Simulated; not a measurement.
Timings for GeSi2H: PBE, CCSDT(Q) and more

GeSi2H has 4 atoms, and is taken here as neutral and with spin multiplicity 4, which need not be its ground state. A run at the CCSDT(Q)/cc-pVDZ level (68 basis functions) finished in 83 s, on 1 thread of an Arm Neoverse V2. Every run below took under five minutes.

Neighbour distances: Ge–Si 2.24 Å, Si–Si 2.24 Å, Ge–H 1.75 Å, Si–H 1.74 Å. Single points, computed with an electronic-structure code. Settings: cc-pVDZ (68 functions). Each run used 1 thread of an Arm Neoverse V2.

Method    Energy (hartree)  Correlation energy (hartree)  Dipole (D)  Wall time  Notes
PBE       −2655.81345       –                             –           12 s       unrestricted
revPBE    −2656.14809       –                             –           10 s       unrestricted
B97M-V    −2655.87813       –                             –           24 s       unrestricted
r²SCAN    −2656.35226       –                             1.16        17 s       unrestricted; also forces
HF        −2653.65030       –                             –           6.5 s      unrestricted
B3LYP     −2656.49368       –                             –           8.5 s      unrestricted
PBE0      −2655.91300       –                             1.24        5.5 s      unrestricted; also forces
ωB97M-V   −2656.25390       –                             0.95        43 s       unrestricted; also forces
B2PLYP    −2655.73754       –                             –           4.9 s      24 frozen orbitals; unrestricted
MP2       −2672.06796       −0.22217                      –           19 s       24 frozen orbitals; restricted open-shell; scalar-relativistic; also forces
RPA@PBE   −2654.03853       −0.42635                      –           21 s       24 frozen orbitals; unrestricted
CCSD(T)   −2653.91918       −0.26887                      –           31 s       24 frozen orbitals; unrestricted; also forces
CCSDT(Q)  −2653.92271       −0.27240                      –           83 s       24 frozen orbitals; unrestricted

No ratio to PBE is drawn for the higher levels, because of different settings or searches for a lower state. CCSDT(Q) lies 3.53 millihartree below CCSD(T).

The CCSDT(Q) run was launched with:
    dft run in.yaml --threads 1 --pin off --events-out ev --progress --plain --max-ram 2393MiB

Each time is the wall time of a single run on a shared host, where other jobs can slow it. The program was a development build of December 2026, and later builds may differ in speed. Unless noted, its times include a search for a lower state from other starts. Results belong to these settings; their convergence is not shown here.
